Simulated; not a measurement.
What PBE0 and B3LYP cost for ZrH3O2Cl2F

ZrH3O2Cl2F has 9 atoms, and is taken here as neutral and with spin multiplicity 1. A geometry optimisation at the B3LYP-D4/def2-SVP level (124 basis functions) took 39 s, on 4 threads of an Arm Neoverse V2. Every run below took under a minute.

Neighbour distances at the start include: Zr–Cl 2.37 Å, Zr–F 1.91 Å, Zr–O 1.91 to 2.02 Å, Cl–H 1.34 Å. No bond of normal length joins ZrH2O2ClF and HCl, which come within 2.20 Å. Geometry optimisation, computed with an electronic-structure code. Settings: def2-SVP (124 functions); core potential. B3LYP-D4 took 39 s on 4 threads of an Arm Neoverse V2. Result: energy −1219.43532 hartree, dipole 3.43 D.

Neighbour distances at the start include: Zr–Cl 2.37 Å, Zr–F 1.96 Å, Zr–O 1.89 to 1.90 Å, Cl–H 1.33 Å. No bond of normal length joins ZrH2O2ClF and HCl, which come within 2.12 Å. Geometry optimisation, run with an electronic-structure code. Settings: def2-SVP (124 functions); core potential. PBE0 took 23 s on 4 threads of an Arm Neoverse V1. Result: energy −1218.80552 hartree, dipole 4.41 D.

The B3LYP-D4 run was launched with:
    dft run input.yaml --threads 4 --pin off --max-ram 5120MiB --backend cpu --events-out ev --progress --plain --runs-dir out

Each time is the wall time of a single run on a host shared with other jobs, which makes it rough. The program was a development build of December 2026, and later builds may differ in speed. Unless noted, its times include a search for a lower state from other starts. Results belong to these settings; their convergence is not shown here.
